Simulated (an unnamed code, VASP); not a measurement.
# How long does r²SCAN take for CsCu2Cl3?

The system is a crystal of composition CsCu2Cl3. A relaxation of cell and atoms at the r²SCAN+rVV10 level (6 atoms, 12×12×2 k mesh) needed 2.6 h in VASP, with 1 MPI rank on an Intel Xeon.

Starting cell: 6 atoms, space group P3m1, edges of 3.932, 3.932 and 11.185 Å, angles of 90°, 90° and 120°, 24.96 Å³ per atom. Relaxation of cell and atoms, run with VASP 6.6.1. Settings: plane waves to 660 eV with PAW (Cl, Cs_sv, Cu); a 12×12×2 k mesh; no spin polarisation. r²SCAN+rVV10 took 2.6 h with 1 MPI rank on an Intel Xeon. Result: relaxed volume 25.51 Å³/atom, gap 0.58 eV.

The time of r²SCAN+rVV10 includes a first relaxation with PBE, which took 44 min.

Starting cell: 6 atoms, space group P3m1, edges of 4.215, 4.215 and 10.242 Å, angles of 90°, 90° and 120°, 26.26 Å³ per atom. Relaxation of cell and atoms, computed with the unnamed code. Further output: fields on a grid. Settings: plane waves to 420 eV with PAW; a 6×6×2 k mesh; no spin polarisation; PBEsol. Result: relaxed volume 24.96 Å³/atom, gap 0.41 eV.

Each step of the r²SCAN+rVV10 run was launched with `mpirun -np 1 vasp_std > vasp.out`.

Each time is the wall time of a single run on a shared host, where other jobs can slow it. The unnamed code was a development build of December 2026. Gaps are read on the k mesh, which can miss the band edges. The results hold for the settings shown, and need not be converged.
